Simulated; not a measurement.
# LiAlSi2H3: results and run times by method

LiAlSi2H3 has 7 atoms, and is taken here with a charge of −1 and with spin multiplicity 1. A run at the r²SCAN-D4/def2-SVPD level (108 basis functions) finished in 2.6 s, on 2 threads of an Arm Neoverse V1.

Neighbour distances include: Si–Si 2.21 Å, Al–Si 2.40 to 2.46 Å, Li–Si 2.54 Å, Li–Al 2.84 Å. Single points, computed with an electronic-structure code. Each run used 2 threads of an Arm Neoverse V1.

| Method | Basis | Energy (hartree) | Wall time | Notes |
| --- | --- | --- | --- | --- |
| r²SCAN-D4 | def2-SVPD (108 functions) | −830.34551 | 2.6 s | no search from other starts |
| HF | STO-3G (35 functions) | −819.04664 | 0.28 s |  |

No cost ratio is given, since the runs differ in settings.

The r²SCAN-D4/def2-SVPD run was launched with `dft run input.yaml --threads 2 --pin off --max-ram 4350MiB --events-out events.jsonl --progress --plain --runs-dir runs`.

Times are wall-clock times, each measured once on a shared host, where other jobs can slow it. The times of the program are those of a development build of December 2026. Unless noted, its times include a search for a lower state from other starts. The results hold for the settings shown, and need not be converged.
